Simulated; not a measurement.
# The cost of calculations on AlPNH6

AlPNH6 has 9 atoms, and is taken here with a charge of +1 and with spin multiplicity 1. A run at the r²SCAN-D4/def2-SVP level (80 basis functions) took 1.3 s, on 2 threads of an Arm Neoverse V1. Every run below took under ten seconds.

Neighbour distances: P–N 1.46 Å, Al–H 1.53 to 1.60 Å, N–H 1.03 Å. No bond of normal length joins AlH3, PNH, H and H, which come within 0.83 Å. Single points, computed with an electronic-structure code. Hardware for each run: 2 threads of an Arm Neoverse V1.
- r²SCAN-D4 (def2-SVP, 80 functions; no search from other starts): 1.3 s; energy −641.41560 hartree
- HF (STO-3G, 29 functions): 0.10 s; energy −632.81727 hartree

No cost ratio is given, since the runs differ in settings.

The r²SCAN-D4/def2-SVP run was launched with `dft run input.yaml --threads 2 --pin off --max-ram 4350MiB --events-out events.jsonl --progress --plain --runs-dir runs`.

Times are wall-clock times, each measured once on a host shared with other jobs, which makes it rough. The program was a development build of December 2026, and later builds may differ in speed. Unless noted, its times include a search for a lower state from other starts. Results belong to these settings; their convergence is not shown here.
